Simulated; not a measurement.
# The cost of calculations on AlNO2

AlNO2 (SMILES [O]1[N]2[O][Al]12) has 4 atoms, and is taken here as neutral and with spin multiplicity 1. A run at the r²SCAN-D4/def2-SVP level (60 basis functions) took 2.9 s, on 1 thread of an AMD EPYC (Zen 3). Every run below took under ten seconds.

Neighbour distances: Al–O 1.83 Å, Al–N 2.16 Å, N–O 1.30 Å. Single points, run with an electronic-structure code. Hardware for each run: 1 thread of an AMD EPYC (Zen 3).

| Method | Basis | Energy (hartree) | Wall time | Notes |
| --- | --- | --- | --- | --- |
| r²SCAN-D4 | def2-SVP (60 functions) | −447.18078 | 2.9 s | no search from other starts |
| HF | STO-3G (24 functions) | −440.38045 | 0.47 s |  |

No ratio is drawn from the two times, since the runs differ in settings.

The r²SCAN-D4/def2-SVP run was launched with `dft run input.yaml --threads 1 --pin off --max-ram 2610MiB --events-out events.jsonl --progress --plain --runs-dir runs`.

Times are wall-clock times, each measured once on a host shared with other jobs, which makes it rough. The times of the program are those of a development build of December 2026. Unless noted, its times include a search for a lower state from other starts. The results hold for the settings shown, and need not be converged.
